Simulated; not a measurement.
C3N: results and run times by method

C3N has 4 atoms, and is taken here as neutral and with spin multiplicity 2. A run at the CCSD(T)/def2-TZVPP level (124 basis functions) needed 79 s, on 2 threads of an Arm Neoverse N1. Every run below took under five minutes.

Neighbour distances: C–N 1.19 to 1.29 Å, C–C 1.27 Å. Single points, run with an electronic-structure code. Settings: def2-TZVPP (124 functions); unrestricted. Each run used 2 threads of an Arm Neoverse N1.

Method     Energy (hartree)  Correlation energy (hartree)  Wall time  Notes
PBE-D4     −168.67562        –                             9.0 s
r²SCAN-D4  −168.77932        –                             21 s
B3LYP-D4   −168.88298        –                             9.5 s
PBE0-D4    −168.66797        –                             10 s
ωB97M-V    −168.82688        –                             39 s
CCSD(T)    −168.50957        −0.60873                      79 s       4 frozen orbitals

No ratio to PBE-D4 is drawn for the higher levels, because of different settings or searches for a lower state. ⟨S²⟩ of the unrestricted determinant reaches 1.62, against 0.75 for a pure spin state. The T1 diagnostic reaches 0.080, so coupled cluster is less dependable here than usual.

The CCSD(T) run was launched with:
    dft run in.yaml --threads 2 --pin off --events-out ev --progress --plain --max-ram 4352MiB

Times are wall-clock times, each measured once on a shared host, where other jobs can slow it. The program was a development build of December 2026, and later builds may differ in speed. Unless noted, its times include a search for a lower state from other starts. Results belong to these settings; their convergence is not shown here.
